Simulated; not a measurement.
# What PBE and PBE0 cost for Al3Cl9

Al3Cl9 has 12 atoms, and is taken here as neutral and with spin multiplicity 1. A run at the PBE0-D4/def2-TZVP level (444 basis functions) finished in 34 s, on 4 threads of an Arm Neoverse V2, building on an earlier run.

Neighbour distances: Al–Cl 2.09 to 2.76 Å. Single points, computed with an electronic-structure code. Settings: def2-TZVP (444 functions); no search from other starts; started from an earlier run. Each one ran with 4 threads of an Arm Neoverse V2.
- PBE-D4 (also forces): 15 s; energy −4867.85187 hartree, HOMO–LUMO gap 5.29 eV, dipole 2.04 D
- r²SCAN-D4: 27 s; energy −4869.60718 hartree, HOMO–LUMO gap 6.11 eV
- PBE0-D4: 34 s; energy −4868.25669 hartree, HOMO–LUMO gap 7.58 eV

No ratio to PBE-D4 is drawn for r²SCAN-D4 or PBE0-D4, since the runs differ in settings.

The PBE0-D4 run was launched with `dft run in.yaml --threads 4 --pin off --events-out ev --progress --plain --max-ram 6963MiB`.

Each time is the wall time of a single run on a shared host, where other jobs can slow it. The program was a development build of December 2026, and later builds may differ in speed. Results belong to these settings; their convergence is not shown here.
